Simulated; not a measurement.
# AlBSiNH7: results and run times by method

AlBSiNH7 (SMILES NB[SiH2][AlH2]) has 11 atoms, and is taken here as neutral and with spin multiplicity 1. A run at the CCSD(T)/def2-SVP level (99 basis functions) needed 7.0 s, on 2 threads of an Arm Neoverse N1.

Neighbour distances include: Al–Si 2.45 Å, B–Si 2.02 Å, B–N 1.39 Å, Si–H 1.49 to 1.50 Å. Single points, computed with an electronic-structure code. Each one ran with 2 threads of an Arm Neoverse N1.

| Method | Basis | Energy (hartree) | Correlation energy (hartree) | HOMO–LUMO gap (eV) | Dipole (D) | Wall time | Notes |
| --- | --- | --- | --- | --- | --- | --- | --- |
| BLYP-D4 | def2-TZVPP (244 functions) | −615.76664 | – | 3.32 | – | 5.5 s |  |
| revPBE-D4 | def2-TZVPP (244 functions) | −615.67588 | – | 3.39 | – | 5.5 s |  |
| B97M-V | def2-TZVPP (244 functions) | −615.66877 | – | 3.68 | – | 27 s |  |
| r²SCAN-D4 | def2-TZVPP (244 functions) | −615.68657 | – | 3.78 | 2.42 | 13 s | also forces |
| HSE06-D4 | def2-TZVPP (244 functions) | −615.43817 | – | 4.35 | – | 8.0 s |  |
| LC-ωPBE | def2-TZVPP (244 functions) | −615.56307 | – | 9.63 | – | 7.0 s |  |
| PBE0-D4 | def2-TZVPP (244 functions) | −615.45674 | – | 5.11 | – | 7.5 s |  |
| PBE-QIDH | def2-TZVPP (244 functions) | −615.26180 | – | – | – | 14 s | 12 frozen orbitals |
| MP2 | def2-TZVPP (244 functions) | −614.64669 | −0.52299 | – | – | 8.0 s | 12 frozen orbitals |
| RPA@PBE | def2-TZVPP (244 functions) | −615.04059 | −0.96842 | – | – | 13 s | 12 frozen orbitals |
| CCSD(T) | def2-SVP (99 functions) | −614.34182 | −0.49744 | – | – | 7.0 s | 12 frozen orbitals |

On like hardware and at like settings, PBE-QIDH/def2-TZVPP took about 2.5 times as long as BLYP-D4/def2-TZVPP, MP2/def2-TZVPP about 1.5 times and RPA@PBE/def2-TZVPP about 2.4 times. No ratio to BLYP-D4/def2-TZVPP is drawn for r²SCAN-D4/def2-TZVPP or CCSD(T)/def2-SVP, since the runs differ in settings.

The CCSD(T)/def2-SVP run was launched with `dft run in.yaml --threads 2 --pin off --events-out ev --progress --plain --max-ram 4352MiB`.

Each time is the wall time of a single run on a shared host, where other jobs can slow it. The program was a development build of December 2026, and later builds may differ in speed. Unless noted, its times include a search for a lower state from other starts. Results belong to these settings; their convergence is not shown here.
